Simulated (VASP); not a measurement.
PuTe: results and run times by method

The system is a crystal of composition PuTe. A run at the HSE06 level (2 atoms, 4×4×4 k mesh) took 56 min in VASP, with 1 MPI rank on an Intel Xeon Platinum 8488C (Sapphire Rapids).

Cell: 2 atoms, space group F-43m, edges of 5.201 Å, angles of 60°, 49.75 Å³ per atom. Single points, run with VASP 6.6.1.

Method  Basis                 k mesh  Gap (eV)  Pressure (GPa)  Net moment (μB)  Wall time  Hardware                                                 Notes
PBE+U   PAW (Pu, Te), 500 eV  6×6×6   0.09      −0.4            –                95 s       1 MPI rank, Intel Xeon Platinum 8375C (Ice Lake)         U = 4 eV on Pu; no spin polarisation
HSE06   PAW (Pu, Te), 450 eV  4×4×4   0.28      −1.4            6.00             56 min     1 MPI rank, Intel Xeon Platinum 8488C (Sapphire Rapids)  spin-polarised; also populations

No ratio is drawn from the two times, since the runs differ in hardware and settings. The time of HSE06 includes a first step with PBE, which took 1.7 min.

Each step of the HSE06 run was launched with:
    mpirun -np 1 vasp_std > vasp.out

Each time is the wall time of a single run on a host shared with other jobs, which makes it rough. Gaps are read on the k mesh, which can miss the band edges. Some runs may not have reached the lowest state. The results hold for the settings shown, and need not be converged.
